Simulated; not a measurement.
# Si3H5O at 2 levels of theory: results, times and hardware

Si3H5O (SMILES [SiH]O[SiH][SiH3]) has 9 atoms, and is taken here as neutral and with spin multiplicity 2. A run at the r²SCAN-D4/def2-SVP level (93 basis functions) needed 1.9 s, on 2 threads of an Intel Xeon 6975P-C (Granite Rapids). Every run below took under ten seconds.

Neighbour distances: Si–Si 2.28 Å, Si–O 1.63 Å, Si–H 1.47 to 1.50 Å. Single points, computed with an electronic-structure code. Settings: unrestricted. Hardware for each run: 2 threads of an Intel Xeon 6975P-C (Granite Rapids).

| Method | Basis | Energy (hartree) | Wall time | Notes |
| --- | --- | --- | --- | --- |
| r²SCAN-D4 | def2-SVP (93 functions) | −946.21115 | 1.9 s | no search from other starts |
| HF | STO-3G (37 functions) | −933.50408 | 0.24 s |  |

No ratio is drawn from the two times, since the runs differ in settings.

The r²SCAN-D4/def2-SVP run was launched with `dft run input.yaml --threads 2 --pin off --max-ram 4350MiB --events-out events.jsonl --progress --plain --runs-dir runs`.

Each time is the wall time of a single run on a shared host, where other jobs can slow it. The program was a development build of December 2026, and later builds may differ in speed. Unless noted, its times include a search for a lower state from other starts. The results hold for the settings shown, and need not be converged.
